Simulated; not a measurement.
C4B at 9 levels of theory: results, times and hardware

C4B has 5 atoms, and is taken here as neutral and with spin multiplicity 2. A run at the RPA@PBE/def2-TZVP level (155 basis functions) took 2.1 s, on 4 threads of an Intel Xeon Platinum 8259CL (Cascade Lake), building on an earlier run. Every run below took under ten seconds.

Neighbour distances: C–C 1.28 to 1.30 Å, B–C 1.38 Å. Single points, computed with an electronic-structure code. Settings: unrestricted; no search from other starts. Each one ran with 4 threads of an Intel Xeon Platinum 8259CL (Cascade Lake).

Method     Basis                      Energy (hartree)  Correlation energy (hartree)  Wall time  Notes
PBE-D4     def2-TZVP (155 functions)  −176.79427        –                             1.6 s      started from an earlier run
r²SCAN-D4  def2-TZVP (155 functions)  −176.91685        –                             2.1 s      started from an earlier run
HF         STO-3G (25 functions)      −173.60806        –                             0.15 s
BHLYP-D4   def2-TZVP (155 functions)  −176.90564        –                             4.0 s      started from an earlier run
LC-ωPBE    def2-TZVP (155 functions)  −176.82007        –                             3.7 s      started from an earlier run
ωB97M-V    def2-TZVP (155 functions)  −176.94366        –                             9.5 s      started from an earlier run
B2PLYP     def2-TZVP (155 functions)  −176.86135        –                             2.6 s      5 frozen orbitals; started from an earlier run
MP2        def2-TZVP (155 functions)  −176.50937        −0.58378                      1.6 s      5 frozen orbitals; started from an earlier run
RPA@PBE    def2-TZVP (155 functions)  −176.88493        −1.02472                      2.1 s      5 frozen orbitals; started from an earlier run

No ratio to PBE-D4/def2-TZVP is drawn for the higher levels, because of a start from an earlier run. ⟨S²⟩ of the unrestricted determinant reaches 1.73, against 0.75 for a pure spin state.

The RPA@PBE/def2-TZVP run was launched with:
    dft run in.yaml --threads 4 --pin off --events-out ev --progress --plain --max-ram 3916MiB

Each time is the wall time of a single run on a host shared with other jobs, which makes it rough. The times of the program are those of a development build of December 2026. The results hold for the settings shown, and need not be converged.
